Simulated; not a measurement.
# What PBE and HSE06 cost for Zr27H2SO54

The system is a slab of composition Zr27H2SO54. A run at the HSE06-D3(BJ) level (84 atoms, 1×1×1 k mesh) took 19 s, on one NVIDIA H100 GPU and 4 threads of an AMD EPYC 7R13 (Zen 3). Every run below took under a minute.

Cell: 84 atoms, edges of 10.798, 10.798 and 22.847 Å, angles of 90°, 90° and 60°. Single points, run with an electronic-structure code. Settings: a 1×1×1 k mesh; no spin polarisation. Each run used one NVIDIA H100 GPU and 4 threads of an AMD EPYC 7R13 (Zen 3).
- PBE (plane waves to 420 eV with PAW; also forces): 5.9 s; gap 2.74 eV, largest force 0.618 eV/Å
- r²SCAN (plane waves to 500 eV with PAW; also forces): 5.8 s; gap 3.15 eV, largest force 0.606 eV/Å
- HSE06-D3(BJ) (plane waves to 420 eV with PAW): 19 s; gap 4.03 eV

No ratio to PBE is drawn for r²SCAN or HSE06-D3(BJ), since the runs differ in settings. From PBE to HSE06-D3(BJ) the gap goes from 2.74 to 4.03 eV. The forces show that the atoms are well away from equilibrium.

Times are wall-clock times, each measured once on a shared host, where other jobs can slow it. Other jobs may have used the GPU too. The times of the program are those of a development build of December 2026. Gaps lie between the cell's highest filled and lowest empty level on the k mesh. The results hold for the settings shown, and need not be converged.
